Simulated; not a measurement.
What PBE and PBE0 cost for Li6Si

Li6Si has 7 atoms, and is taken here with a charge of −1 and with spin multiplicity 2. A run at the PBE0-D4/def2-TZVPD level (145 basis functions) finished in 6.0 s, on 4 threads of an Arm Neoverse V2, building on an earlier run. Every run below took under ten seconds.

Neighbour distances: Li–Si 2.41 to 2.44 Å, Li–Li 2.75 to 3.19 Å. Single points, run with an electronic-structure code. Settings: def2-TZVPD (145 functions); unrestricted; no search from other starts; started from an earlier run. Hardware for each run: 4 threads of an Arm Neoverse V2.

Method   Energy (hartree)  Wall time
PBE-D4   −334.38142        4.9 s
PBE0-D4  −334.42575        6.0 s

No cost ratio is given, because of a start from an earlier run. The highest filled level lies above zero in at least one run, where the extra charge is then held only by the finite basis.

The PBE0-D4 run was launched with:
    dft run in.yaml --threads 4 --pin off --events-out ev --progress --plain --max-ram 3916MiB

Times are wall-clock times, each measured once on a shared host, where other jobs can slow it. The program was a development build of December 2026, and later builds may differ in speed. The results hold for the settings shown, and need not be converged.
